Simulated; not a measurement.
# What PBE and r²SCAN cost for Ca2YNbO6

The system is a crystal of composition Ca2YNbO6. A run at the r²SCAN level (20 atoms, 5×4×3 k mesh) needed 81 s, on 1 thread of an Intel Xeon Platinum 8488C (Sapphire Rapids).

Cell: 20 atoms, space group P2_1/c, edges of 5.655, 5.870 and 9.894 Å, angles of 90°, 124.5° and 90°, 13.54 Å³ per atom. Single points with forces, stress, populations, fields on a grid and field gradients, computed with an electronic-structure code. Settings: a 5×4×3 k mesh; no spin polarisation. Each one ran with 1 thread of an Intel Xeon Platinum 8488C (Sapphire Rapids).
- PBE (plane waves to 420 eV with PAW): 41 s; gap 3.40 eV, pressure −3.0 GPa, largest force 0.379 eV/Å
- r²SCAN (plane waves to 500 eV with PAW): 81 s; gap 3.83 eV, pressure −6.2 GPa, largest force 0.543 eV/Å

No ratio is drawn from the two times, since the runs differ in settings.

The r²SCAN run was launched with `dft run input.yaml --threads 1 --pin off --max-ram 2560MiB --backend cpu --events-out ev --progress --plain --runs-dir out`.

Each time is the wall time of a single run on a host shared with other jobs, which makes it rough. The times of the program are those of a development build of December 2026. Gaps are read on the k mesh, which can miss the band edges. Results belong to these settings; their convergence is not shown here.
